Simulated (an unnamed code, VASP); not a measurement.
# What r²SCAN cost for Ir6

The system is an interface cell of composition Ir6. A relaxation of the atoms and part of the cell at the r²SCAN level (6 atoms, 21×21×6 k mesh) finished in 69 s in the unnamed code, on 4 threads of an Intel Xeon 6975P-C (Granite Rapids).

Starting cell: 6 atoms, edges of 2.719, 2.719 and 13.319 Å, angles of 90°, 90° and 120°. Relaxation of the atoms and part of the cell, run with the unnamed code. Settings: plane waves to 500 eV with PAW (an earlier set); a 21×21×6 k mesh; no spin polarisation. r²SCAN took 69 s on 4 threads of an Intel Xeon 6975P-C (Granite Rapids). Result: no gap.

Another structure of this composition: 6 atoms, edges of 2.737, 2.737 and 13.414 Å, angles of 90°, 90° and 120°. Single point with forces, stress and fields on a grid, computed with VASP 6.6.1. Settings: plane waves to 400 eV with PAW (Ir); a 21×21×6 k mesh; no spin polarisation; PBE. Result: no gap, largest force 0.009 eV/Å.

The r²SCAN run was launched with `dft run input.yaml --threads 4 --pin off --max-ram 10240MiB --backend cpu --events-out ev --progress --plain --runs-dir out`.

Times are wall-clock times, each measured once on a shared host, where other jobs can slow it. The times of the unnamed code are those of a development build of December 2026. The results hold for the settings shown, and need not be converged.
